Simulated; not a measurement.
# Timings for C4H7FSeSi: r²SCAN, CCSD(T) and more

C4H7FSeSi (SMILES FC1=C[Se][SiH2]CC1) has 14 atoms, and is taken here as neutral and with spin multiplicity 1. A run at the CCSD(T)/def2-SVP level (155 basis functions) needed 47 s, on 4 threads of an Arm Neoverse V1. Every run below took under a minute.

Neighbour distances include: Si–Se 2.31 Å, C–Se 1.92 Å, Si–C 1.90 Å, C–F 1.35 Å. Single points, run with an electronic-structure code. Each one ran with 4 threads of an Arm Neoverse V1.

| Method | Basis | Energy (hartree) | Correlation energy (hartree) | Wall time | Notes |
| --- | --- | --- | --- | --- | --- |
| MP2 | def2-TZVPP (343 functions) | −2945.16963 | −1.29505 | 12 s | 19 frozen orbitals |
| CCSD(T) | def2-SVP (155 functions) | −2944.32073 | −1.14333 | 47 s | 19 frozen orbitals |

No ratio is drawn from the two times, since the runs differ in settings.

Another geometry was used too. Neighbour distances include: Si–Se 2.29 Å, C–Se 1.89 Å, Si–C 1.90 Å, C–F 1.36 Å. Single point, computed with an electronic-structure code. Settings: def2-SVP (155 functions); no search from other starts. r²SCAN-D4 took 2.4 s on 4 threads of an Arm Neoverse V1. Result: energy −2946.78890 hartree.

The CCSD(T)/def2-SVP run was launched with `dft run input.yaml --threads 4 --pin off --max-ram 7830MiB --events-out events.jsonl --progress --plain --runs-dir runs`.

Each time is the wall time of a single run on a host shared with other jobs, which makes it rough. The program was a development build of December 2026, and later builds may differ in speed. Unless noted, its times include a search for a lower state from other starts. Results belong to these settings; their convergence is not shown here.
